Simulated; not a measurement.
# How long does CCSD(T) take for C4H5GeNSe?

C4H5GeNSe (SMILES CC#[C][GeH2][Se]C#N) has 12 atoms, and is taken here as neutral and with spin multiplicity 1. A run at the CCSD(T)/def2-SVP level (159 basis functions) took 67 s, on 4 threads of an Arm Neoverse V2. Every run below took under five minutes.

Neighbour distances include: Ge–Se 2.42 Å, C–Se 1.84 Å, Ge–C 1.88 Å, C–N 1.16 Å. Single points, computed with an electronic-structure code. Each one ran with 4 threads of an Arm Neoverse V2.

| Method | Basis | Energy (hartree) | Correlation energy (hartree) | Wall time | Notes |
| --- | --- | --- | --- | --- | --- |
| MP2 | def2-TZVPP (321 functions) | −4685.40978 | −1.33069 | 13 s | 23 frozen orbitals |
| CCSD(T) | def2-SVP (159 functions) | −4684.47704 | −1.20091 | 67 s | 23 frozen orbitals |

No ratio is drawn from the two times, since the runs differ in settings.

Another geometry was used too. Neighbour distances include: Ge–Se 2.36 Å, C–Se 1.81 Å, Ge–C 1.89 Å, C–N 1.15 Å. Single point, run with an electronic-structure code. Settings: def2-SVP (159 functions); no search from other starts. r²SCAN-D4 took 2.7 s on 4 threads of an Arm Neoverse V2. Result: energy −4687.83288 hartree.

The CCSD(T)/def2-SVP run was launched with `dft run input.yaml --threads 4 --pin off --max-ram 7830MiB --events-out events.jsonl --progress --plain --runs-dir runs`.

Each time is the wall time of a single run on a shared host, where other jobs can slow it. The times of the program are those of a development build of December 2026. Unless noted, its times include a search for a lower state from other starts. Results belong to these settings; their convergence is not shown here.
